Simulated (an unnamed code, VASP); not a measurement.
How long does r²SCAN take for MgAgH3?

The system is a crystal of composition MgAgH3. A relaxation of cell and atoms at the r²SCAN+rVV10 level (10 atoms, 6×6×6 k mesh) finished in 45 min in VASP, with 1 MPI rank on an Intel Xeon.

Starting cell: 10 atoms, space group R-3c, edges of 5.698 Å, angles of 51.9°, 10.60 Å³ per atom. Relaxation of cell and atoms, run with VASP 6.6.1. Settings: plane waves to 660 eV with PAW (Ag, H, Mg); a 6×6×6 k mesh; no spin polarisation. r²SCAN+rVV10 took 45 min with 1 MPI rank on an Intel Xeon. Result: relaxed volume 10.59 Å³/atom, gap 1.47 eV.

The time of r²SCAN+rVV10 includes a first relaxation with PBE, which took 13 min.

Starting cell: 10 atoms, space group R3c, edges of 5.650 Å, angles of 58.7°, 12.38 Å³ per atom. Relaxation of cell and atoms, run with the unnamed code. Settings: plane waves to 420 eV with PAW; a 6×6×6 k mesh; no spin polarisation; PBEsol. Result: relaxed volume 10.60 Å³/atom, gap 0.77 eV.

Each step of the r²SCAN+rVV10 run was launched with:
    mpirun -np 1 vasp_std > vasp.out

Times are wall-clock times, each measured once on a host shared with other jobs, which makes it rough. Gaps are read on the k mesh, which can miss the band edges. The results hold for the settings shown, and need not be converged.
